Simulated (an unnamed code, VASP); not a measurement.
# Ba2VO4 at 2 levels of theory: results, times and hardware

The system is a crystal of composition Ba2VO4. A run at the r²SCAN level (7 atoms, 5×5×5 k mesh) took 6.6 min in VASP, with 1 MPI rank on an AMD EPYC 7R13 (Zen 3).

Starting cell: 7 atoms, space group I4/mmm, edges of 7.007 Å, angles of 147.8°, 147.8° and 46.1°, 13.89 Å³ per atom. Relaxation of cell and atoms, computed with the unnamed code. Further output: populations. Settings: plane waves to 420 eV with PAW; an 8×8×8 k mesh; spin-polarised; PBEsol+U (U = 3.25 eV on V). Result: relaxed volume 14.82 Å³/atom, gap 0.78 eV, net moment 1.00 μB.

Another cell: 7 atoms, space group I4/mmm, edges of 4.023, 4.023 and 7.062 Å, angles of 73.4°, 73.4° and 90°, 14.95 Å³ per atom. Single point with forces and stress, computed with VASP 6.6.1. Settings: plane waves to 660 eV with PAW (Ba_sv, O, V_sv); a 5×5×5 k mesh; no spin polarisation. r²SCAN took 6.6 min with 1 MPI rank on an AMD EPYC 7R13 (Zen 3). Result: no gap, pressure −1.5 GPa, largest force 1.503 eV/Å.

The forces show that the atoms are well away from equilibrium. The time of r²SCAN includes a first step with PBE, which took 1.9 min. A busy host probably lengthened the run of r²SCAN.

Each step of the r²SCAN run was launched with `mpirun -np 1 vasp_std > vasp.out`.

Times are wall-clock times, each measured once on a host shared with other jobs, which makes it rough. The unnamed code was a development build of December 2026. Gaps are read on the k mesh, which can miss the band edges. Some runs may not have reached the lowest state. The results hold for the settings shown, and need not be converged.
